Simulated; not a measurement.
# C2H3AlO: results and run times by method

C2H3AlO (SMILES [CH2+][CH][O][Al]) has 7 atoms, and is taken here with a charge of +1 and with spin multiplicity 2. A run at the CCSD(T)/def2-SVP level (75 basis functions) needed 11 s, on 1 thread of an Arm Neoverse V2.

Neighbour distances: Al–O 1.96 Å, C–O 1.27 Å, C–C 1.42 Å, C–H 1.09 to 1.10 Å. Single points, computed with an electronic-structure code. Settings: unrestricted. Hardware for each run: 1 thread of an Arm Neoverse V2.

| Method | Basis | Energy (hartree) | Correlation energy (hartree) | Wall time | Notes |
| --- | --- | --- | --- | --- | --- |
| PBE0 | def2-TZVPD (184 functions) | −395.14753 | – | 13 s | also forces |
| MP2 | def2-TZVPP (177 functions) | −394.64162 | −0.55587 | 32 s | 8 frozen orbitals |
| CCSD(T) | def2-SVP (75 functions) | −394.32695 | −0.50363 | 11 s | 8 frozen orbitals |

No ratio to PBE0/def2-TZVPD is drawn for MP2/def2-TZVPP or CCSD(T)/def2-SVP, since the runs differ in settings.

Another geometry was used too. Neighbour distances: Al–O 1.64 Å, C–O 1.34 Å, C–C 1.34 Å, C–H 1.08 to 1.09 Å. Single point, computed with an electronic-structure code. Settings: def2-SVP (75 functions); unrestricted; no search from other starts. r²SCAN-D4 took 4.2 s on 1 thread of an Arm Neoverse V2. Result: energy −395.05617 hartree.

The CCSD(T)/def2-SVP run was launched with `dft run input.yaml --threads 1 --pin off --max-ram 2610MiB --events-out events.jsonl --progress --plain --runs-dir runs`.

Times are wall-clock times, each measured once on a shared host, where other jobs can slow it. The times of the program are those of a development build of December 2026. Unless noted, its times include a search for a lower state from other starts. Results belong to these settings; their convergence is not shown here.
